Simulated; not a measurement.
# The cost of calculations on SnSiH5O

SnSiH5O has 8 atoms, and is taken here as neutral and with spin multiplicity 2. A run at the CCSD(T)/def2-SVP level (83 basis functions) finished in 21 s, on 1 thread of an Arm Neoverse V2. Every run below took under a minute.

Neighbour distances: Sn–O 2.00 Å, Si–O 1.65 Å, Sn–H 1.71 Å, Si–H 1.51 Å. Single points, computed with an electronic-structure code. Settings: def2-SVP (83 functions); unrestricted; core potential. Each one ran with 1 thread of an Arm Neoverse V2.

| Method | Energy (hartree) | Correlation energy (hartree) | Wall time | Notes |
| --- | --- | --- | --- | --- |
| PBE | −581.57983 | – | 2.9 s |  |
| r²SCAN | −581.84258 | – | 6.9 s |  |
| HF | −579.88056 | – | 1.6 s |  |
| B3LYP | −581.92377 | – | 3.9 s |  |
| PBE0-D4 | −581.62910 | – | 4.2 s |  |
| ωB97M-V | −581.71404 | – | 18 s |  |
| MP2 | −580.26694 | −0.38638 | 1.4 s | 10 frozen orbitals |
| CCSD(T) | −580.31778 | −0.43722 | 21 s | 10 frozen orbitals |

No ratio to PBE is drawn for the higher levels, because of different settings or searches for a lower state. MP2 gives 88 % of the correlation energy of CCSD(T).

The CCSD(T) run was launched with `dft run run.yaml --threads 1 --pin off --max-ram 3480MiB --events-out events.jsonl --progress --plain --runs-dir runs`.

Each time is the wall time of a single run on a shared host, where other jobs can slow it. The program was a development build of December 2026, and later builds may differ in speed. Unless noted, its times include a search for a lower state from other starts. The results hold for the settings shown, and need not be converged.
